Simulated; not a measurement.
# CH2SSi at 6 levels of theory: results, times and hardware

CH2SSi has 5 atoms, and is taken here as neutral and with spin multiplicity 1. A run at the CCSD(T)/def2-TZVPP level (143 basis functions) needed 17 s, on 2 threads of an Arm Neoverse N1.

Neighbour distances include: Si–S 2.41 Å, C–S 1.64 Å, Si–C 1.85 Å, Si–H 1.53 Å. Single points, run with an electronic-structure code. Settings: def2-TZVPP (143 functions). Hardware for each run: 2 threads of an Arm Neoverse N1.
- PBE-D4: 2.1 s; energy −726.58842 hartree
- r²SCAN-D4: 4.6 s; energy −726.87074 hartree
- B3LYP-D4: 2.8 s; energy −726.99387 hartree
- PBE0-D4: 2.7 s; energy −726.64111 hartree, HOMO–LUMO gap 3.45 eV
- ωB97M-V: 9.0 s; energy −726.88962 hartree
- CCSD(T) (11 frozen orbitals): 17 s; energy −725.93870 hartree, correlation energy −0.49775 hartree

With matching settings and hardware, r²SCAN-D4 took about 2.2 times as long as PBE-D4, ωB97M-V about 4.4 times and CCSD(T) about 8.3 times.

The CCSD(T) run was launched with `dft run in.yaml --threads 2 --pin off --events-out ev --progress --plain --max-ram 4352MiB`.

Each time is the wall time of a single run on a shared host, where other jobs can slow it. The program was a development build of December 2026, and later builds may differ in speed. Unless noted, its times include a search for a lower state from other starts. Results belong to these settings; their convergence is not shown here.
